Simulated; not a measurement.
# The cost of calculations on AlBH4Te

AlBH4Te has 7 atoms, and is taken here as neutral and with spin multiplicity 1. A run at the CCSD(T)/def2-TZVPP level (179 basis functions) took 59 s, on 2 threads of an Arm Neoverse V2.

Neighbour distances include: Al–Te 2.38 Å, B–Te 2.38 Å, Al–B 2.30 Å, Al–H 1.57 to 1.74 Å. Single points, computed with an electronic-structure code. Settings: def2-TZVPP (179 functions); core potential. Hardware for each run: 2 threads of an Arm Neoverse V2.

| Method | Energy (hartree) | Correlation energy (hartree) | HOMO–LUMO gap (eV) | Wall time | Notes |
| --- | --- | --- | --- | --- | --- |
| PBE-D4 | −537.55540 | – | – | 2.2 s |  |
| r²SCAN-D4 | −537.80464 | – | – | 4.7 s |  |
| B3LYP-D4 | −537.87123 | – | – | 2.9 s |  |
| PBE0-D4 | −537.60635 | – | 4.60 | 3.0 s |  |
| ωB97M-V | −537.67011 | – | – | 11 s |  |
| CCSD(T) | −536.65220 | −0.69408 | – | 59 s | 10 frozen orbitals |

With matching settings and hardware, r²SCAN-D4 took about 2.1 times as long as PBE-D4, ωB97M-V about 4.9 times and CCSD(T) about 26 times.

The CCSD(T) run was launched with `dft run in.yaml --threads 2 --pin off --events-out ev --progress --plain --max-ram 4352MiB`.

Each time is the wall time of a single run on a shared host, where other jobs can slow it. The times of the program are those of a development build of December 2026. Unless noted, its times include a search for a lower state from other starts. The results hold for the settings shown, and need not be converged.
